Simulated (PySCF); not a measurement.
How long does PBE0 take for C7H9NO?

C7H9NO (SMILES CCc1cc[n+]([O-])cc1) has 18 atoms, and is taken here as neutral and with spin multiplicity 1. A run at the PBE0/def2-SVP level (171 basis functions) took 12 s in PySCF, on 1 thread of an Intel Xeon Platinum 8488C (Sapphire Rapids). Every run below took under a minute.

Neighbour distances: N–O 1.26 Å, C–N 1.35 Å, C–C 1.37 to 1.53 Å, C–H 1.08 to 1.09 Å. NMR calculation, run with PySCF 2.14.0 (with in-house routines). Settings: pcSseg-1 (198 functions); density fitting; continuum solvent, dimethylsulfoxide. WP04 took 31 s on 1 thread of an Intel Xeon Platinum 8488C (Sapphire Rapids). Result: mean C shielding 65.6 ppm, mean H shielding 27.56 ppm, HOMO–LUMO gap 4.34 eV.

The geometry is the same as above. Single point, run with PySCF 2.14.0 (with in-house routines). Settings: def2-SVP (171 functions); density fitting; continuum solvent, dimethylsulfoxide. PBE0 took 12 s on 1 thread of an Intel Xeon Platinum 8488C (Sapphire Rapids). Result: energy −401.33329 hartree, HOMO–LUMO gap 5.29 eV, dipole 6.17 D.

Times are wall-clock times, each measured once on a shared host, where other jobs can slow it. The results hold for the settings shown, and need not be converged.
